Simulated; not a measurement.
# How long does PBE0 take for B7H6I?

B7H6I has 14 atoms, and is taken here with a charge of −1 and with spin multiplicity 2. A run at the PBE0-D4/def2-TZVPD level (372 basis functions) took 68 s, on 4 threads of an Intel Xeon at 2.5 GHz, building on an earlier run. Every run below took under five minutes.

Neighbour distances: B–I 2.24 Å, B–B 1.62 to 1.98 Å, B–H 1.20 Å. Single points, computed with an electronic-structure code. Settings: def2-TZVPD (372 functions); unrestricted; no search from other starts; core potential; started from an earlier run. Each one ran with 4 threads of an Intel Xeon at 2.5 GHz.

| Method | Energy (hartree) | Wall time |
| --- | --- | --- |
| PBE-D4 | −475.15271 | 24 s |
| PBE0-D4 | −475.22335 | 68 s |

No ratio is drawn from the two times, because of a start from an earlier run.

The PBE0-D4 run was launched with `dft run in.yaml --threads 4 --pin off --events-out ev --progress --plain --max-ram 4787MiB`.

Each time is the wall time of a single run on a shared host, where other jobs can slow it. The program was a development build of December 2026, and later builds may differ in speed. Results belong to these settings; their convergence is not shown here.
